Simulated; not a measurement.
Timings for C4H5N3Si: HF and r²SCAN

C4H5N3Si (SMILES N#Cc1cc([SiH3])[nH]n1) has 13 atoms, and is taken here as neutral and with spin multiplicity 1. A run at the r²SCAN-D4/def2-SVP level (141 basis functions) needed 1.7 s, on 2 threads of an Intel Xeon 6975P-C (Granite Rapids). Every run below took under ten seconds.

Neighbour distances include: Si–C 1.88 Å, N–N 1.32 Å, C–N 1.15 to 1.36 Å, C–C 1.38 to 1.41 Å. Single points, run with an electronic-structure code. Hardware for each run: 2 threads of an Intel Xeon 6975P-C (Granite Rapids).

Method     Basis                     Energy (hartree)  HOMO–LUMO gap (eV)  Wall time  Notes
r²SCAN-D4  def2-SVP (141 functions)  −608.60701        5.34                1.7 s      no search from other starts
HF         STO-3G (49 functions)     −599.31280        –                   0.24 s

No cost ratio is given, since the runs differ in settings.

The r²SCAN-D4/def2-SVP run was launched with:
    dft run input.yaml --threads 2 --pin off --max-ram 5220MiB --events-out events.jsonl --progress --plain --runs-dir runs

Each time is the wall time of a single run on a host shared with other jobs, which makes it rough. The program was a development build of December 2026, and later builds may differ in speed. Unless noted, its times include a search for a lower state from other starts. The results hold for the settings shown, and need not be converged.
